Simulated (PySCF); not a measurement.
Timings for C4H6O2Si: OPBE and PBE0

C4H6O2Si (SMILES O[SiH2]c1ccco1) has 13 atoms, and is taken here as neutral and with spin multiplicity 1. An NMR calculation at the PBE0/pcSseg-1 level (156 basis functions) finished in 15 s in PySCF, on 1 thread of an Arm Neoverse V2. Every run below took under a minute.

Neighbour distances include: Si–O 1.62 Å, Si–C 1.88 Å, C–O 1.34 to 1.36 Å, C–C 1.36 to 1.41 Å. NMR calculations with field gradients, run with PySCF 2.14.0 (with in-house routines). Settings: pcSseg-1 (156 functions); density fitting.

Method  Mean C shielding (ppm)  Mean H shielding (ppm)  HOMO–LUMO gap (eV)  Wall time  Hardware                   Notes
OPBE    57.8                    25.67                   4.74                16 s       1 thread, Arm Neoverse V1  continuum solvent, dimethylsulfoxide; also a triplet excitation
PBE0    48.8                    25.98                   6.62                15 s       1 thread, Arm Neoverse V2

No ratio is drawn from the two times, since the runs differ in hardware and settings.

Times are wall-clock times, each measured once on a shared host, where other jobs can slow it. The results hold for the settings shown, and need not be converged.
